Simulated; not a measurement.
# The cost of calculations on CH3InN

CH3InN has 6 atoms, and is taken here with a charge of −1 and with spin multiplicity 3, which need not be its ground state. A run at the PBE0-D4/def2-TZVPD level (157 basis functions) finished in 10 s, on 4 threads of an Arm Neoverse V1. Every run below took under a minute.

Neighbour distances: In–C 2.23 Å, C–N 1.16 Å, In–H 1.76 Å. Single points, computed with an electronic-structure code. Settings: def2-TZVPD (157 functions); unrestricted; no search from other starts; core potential. Hardware for each run: 4 threads of an Arm Neoverse V1.

| Method | Energy (hartree) | Wall time | Notes |
| --- | --- | --- | --- |
| PBE-D4 | −284.55502 | 9.5 s | started from an earlier run |
| r²SCAN-D4 | −284.67727 | 25 s | started from an earlier run |
| PBE0-D4 | −284.54316 | 10 s |  |

No ratio to PBE-D4 is drawn for r²SCAN-D4 or PBE0-D4, because of different settings or a start from an earlier run. The highest filled level lies above zero in at least one run, where the extra charge is then held only by the finite basis.

The PBE0-D4 run was launched with `dft run in.yaml --threads 4 --pin off --events-out ev --progress --plain --max-ram 3916MiB`.

Times are wall-clock times, each measured once on a host shared with other jobs, which makes it rough. The times of the program are those of a development build of December 2026. The results hold for the settings shown, and need not be converged.
